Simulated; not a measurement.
# Timings for Th2Ge: PBE, HSE06 and more

The system is a crystal of composition Th2Ge. A run at the HSE06 level (6 atoms, 4×4×4 k mesh) needed 30 s, on 8 threads of an Arm Neoverse V2.

Starting cell: 6 atoms, space group I4/mcm, edges of 6.058 Å, angles of 104.7°, 104.7° and 119.6°, 27.85 Å³ per atom. Relaxations at fixed volume, computed with an electronic-structure code. Settings: a 6×6×6 k mesh; no spin polarisation. Each one ran with 8 threads of an Arm Neoverse V2.

| Method | Basis | Gap (eV) | Wall time |
| --- | --- | --- | --- |
| revPBE-D3(BJ) | PAW, 420 eV | none | 7.9 s |
| r²SCAN-D3(BJ)-ATM | PAW, 500 eV | none | 16 s |

No ratio is drawn from the two times, since the runs differ in settings.

The cell is the same as at the start above. Single points with forces, stress, populations and fields on a grid, computed with an electronic-structure code. Settings: plane waves to 420 eV with PAW; a 4×4×4 k mesh; no spin polarisation. Hardware for each run: 8 threads of an Arm Neoverse V2.

| Method | Gap (eV) | Pressure (GPa) | Largest force (eV/Å) | Wall time | Notes |
| --- | --- | --- | --- | --- | --- |
| PBE | none | 0.5 | 0.062 | 1.3 s |  |
| HSE06 | none | 0.7 | 0.163 | 30 s | also DOS |

No ratio is drawn from the two times, since the runs differ in settings.

The HSE06 run was launched with `dft run input.yaml --threads 8 --pin off --max-ram 12288MiB --backend cpu --events-out ev --progress --plain --runs-dir out`.

Each time is the wall time of a single run on a shared host, where other jobs can slow it. The times of the program are those of a development build of December 2026. Results belong to these settings; their convergence is not shown here.
